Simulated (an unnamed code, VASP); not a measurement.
# What r²SCAN cost for Li2CaS2

The system is a crystal of composition Li2CaS2. A relaxation of cell and atoms at the r²SCAN+rVV10 level (5 atoms, 8×8×8 k mesh) needed 66 s in the unnamed code, on 2 threads of an Arm Neoverse V1.

Starting cell: 5 atoms, space group I4/mmm, edges of 8.392 Å, angles of 154.5°, 154.5° and 36.4°, 21.88 Å³ per atom. Relaxation of cell and atoms, run with the unnamed code. Settings: plane waves to 500 eV with PAW; an 8×8×8 k mesh; no spin polarisation. r²SCAN+rVV10 took 66 s on 2 threads of an Arm Neoverse V1. Result: relaxed volume 22.66 Å³/atom, no gap.

Another cell: 5 atoms, space group I4/mmm, edges of 6.734 Å, angles of 148.3°, 148.3° and 45.4°, 16.81 Å³ per atom. Single point with forces and stress, run with VASP 6.6.1. Settings: plane waves to 750 eV with PAW (Ca_sv, Li_sv, S); an 8×8×8 k mesh; no spin polarisation; PBEsol. Result: gap 2.35 eV, pressure 0.1 GPa.

The r²SCAN+rVV10 run was launched with `dft run input.yaml --threads 2 --pin off --max-ram 2211MiB --backend cpu --events-out ev --progress --plain --runs-dir out`.

Each time is the wall time of a single run on a host shared with other jobs, which makes it rough. The times of the unnamed code are those of a development build of December 2026. Gaps are read on the k mesh, which can miss the band edges. Results belong to these settings; their convergence is not shown here.
